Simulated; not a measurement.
# The cost of calculations on LiMgIn2

The system is a crystal of composition LiMgIn2. A relaxation of cell and atoms at the r²SCAN level (4 atoms, 12×12×12 k mesh) took 61 s, on 1 thread of an Arm Neoverse V1.

Starting cell: 4 atoms, space group Fm-3m, edges of 4.939 Å, angles of 60°, 21.30 Å³ per atom. Relaxations of cell and atoms, run with an electronic-structure code. Settings: a 12×12×12 k mesh; no spin polarisation.
- PBE (plane waves to 420 eV with PAW): 62 s on 1 thread of an Arm Neoverse N1; relaxed volume 22.19 Å³/atom, no gap
- r²SCAN (plane waves to 500 eV with PAW): 61 s on 1 thread of an Arm Neoverse V1; relaxed volume 21.46 Å³/atom, no gap

No ratio is drawn from the two times, since the runs differ in hardware and settings.

The r²SCAN run was launched with `dft run input.yaml --threads 1 --pin off --max-ram 2560MiB --backend cpu --events-out ev --progress --plain --runs-dir out`.

Each time is the wall time of a single run on a shared host, where other jobs can slow it. The program was a development build of December 2026, and later builds may differ in speed. Results belong to these settings; their convergence is not shown here.
